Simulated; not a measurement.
# CH7BrOSi2: results and run times by method

CH7BrOSi2 (SMILES C[SiH](Br)O[SiH3]) has 12 atoms, and is taken here as neutral and with spin multiplicity 1. A run at the CCSD(T)/def2-SVP level (131 basis functions) finished in 16 s, on 4 threads of an Arm Neoverse V1. Every run below took under a minute.

Neighbour distances include: Si–Br 2.26 Å, Si–O 1.65 to 1.67 Å, Si–C 1.86 Å, Si–H 1.48 to 1.49 Å. Single points, computed with an electronic-structure code. Hardware for each run: 4 threads of an Arm Neoverse V1.

| Method | Basis | Energy (hartree) | Correlation energy (hartree) | Wall time | Notes |
| --- | --- | --- | --- | --- | --- |
| MP2 | def2-TZVPP (292 functions) | −3268.26017 | −0.93303 | 6.3 s | 21 frozen orbitals |
| CCSD(T) | def2-SVP (131 functions) | −3267.47868 | −0.82327 | 16 s | 21 frozen orbitals |

No cost ratio is given, since the runs differ in settings.

Another geometry was used too. Neighbour distances include: Si–Br 2.21 Å, Si–O 1.61 to 1.63 Å, Si–C 1.89 Å, Si–H 1.45 to 1.46 Å. Single point, run with an electronic-structure code. Settings: def2-SVP (131 functions); no search from other starts. r²SCAN-D4 took 1.7 s on 4 threads of an Arm Neoverse V1. Result: energy −3270.10890 hartree.

The CCSD(T)/def2-SVP run was launched with `dft run input.yaml --threads 4 --pin off --max-ram 7830MiB --events-out events.jsonl --progress --plain --runs-dir runs`.

Times are wall-clock times, each measured once on a host shared with other jobs, which makes it rough. The program was a development build of December 2026, and later builds may differ in speed. Unless noted, its times include a search for a lower state from other starts. Results belong to these settings; their convergence is not shown here.
